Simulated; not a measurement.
# The cost of calculations on AlBNH10

AlBNH10 (SMILES [AlH4-].[BH3-][NH3+]) has 13 atoms, and is taken here with a charge of −1 and with spin multiplicity 1. A run at the CCSD(T)/def2-SVP level (96 basis functions) took 13 s, on 1 thread of an Intel Xeon at 2.5 GHz (Skylake/Cascade Lake). Every run below took under a minute.

Neighbour distances: B–N 1.61 Å, Al–H 1.60 to 1.64 Å, N–H 1.02 Å, B–H 1.20 Å. No bond of normal length joins AlH4 and BNH6, which come within 2.12 Å. Single points, computed with an electronic-structure code. Each run used 1 thread of an Intel Xeon at 2.5 GHz (Skylake/Cascade Lake).

| Method | Basis | Energy (hartree) | Correlation energy (hartree) | Wall time | Notes |
| --- | --- | --- | --- | --- | --- |
| PBE-D3(BJ)-ATM | 6-31G* (69 functions) | −327.77703 | – | 3.9 s |  |
| SVWN5 | 6-31G* (69 functions) | −326.15465 | – | 1.8 s |  |
| r²SCAN | 6-31G* (69 functions) | −327.96202 | – | 5.4 s |  |
| HF | 6-31G* (69 functions) | −326.84888 | – | 1.4 s |  |
| B3LYP | 6-31G* (69 functions) | −328.09373 | – | 4.8 s |  |
| PBE0-D4 | 6-31G* (69 functions) | −327.82944 | – | 3.9 s |  |
| ωB97M-V | 6-31G* (69 functions) | −327.95351 | – | 17 s |  |
| B2PLYP | 6-31G* (69 functions) | −327.79096 | – | 6.3 s | 7 frozen orbitals |
| MP2 | 6-31G* (69 functions) | −327.18490 | −0.33602 | 1.8 s | 7 frozen orbitals |
| RPA@PBE | 6-31G* (69 functions) | −327.44406 | −0.62367 | 5.1 s | 7 frozen orbitals |
| CCSD(T) | 6-31G* (69 functions) | −327.24725 | −0.39837 | 5.1 s | 7 frozen orbitals |
| CCSD(T) | def2-SVP (96 functions) | −327.22130 | −0.48002 | 13 s | 7 frozen orbitals |

On like hardware and at like settings, B2PLYP/6-31G* took about 1.6 times as long as PBE-D3(BJ)-ATM/6-31G*, MP2/6-31G* about 0.47 times and RPA@PBE/6-31G* about 1.3 times. A ratio under one can come from fewer iterations or a quieter host. No ratio to PBE-D3(BJ)-ATM/6-31G* is drawn for CCSD(T)/6-31G* or CCSD(T)/def2-SVP, since the runs differ in settings. MP2/6-31G* gives 84 % of the correlation energy of CCSD(T)/6-31G*.

The CCSD(T)/def2-SVP run was launched with `dft run job.yaml --threads 1 --pin off --max-ram 2610MiB --events-out events.jsonl --progress --plain --runs-dir runs`.

Times are wall-clock times, each measured once on a shared host, where other jobs can slow it. The program was a development build of December 2026, and later builds may differ in speed. Unless noted, its times include a search for a lower state from other starts. The results hold for the settings shown, and need not be converged.
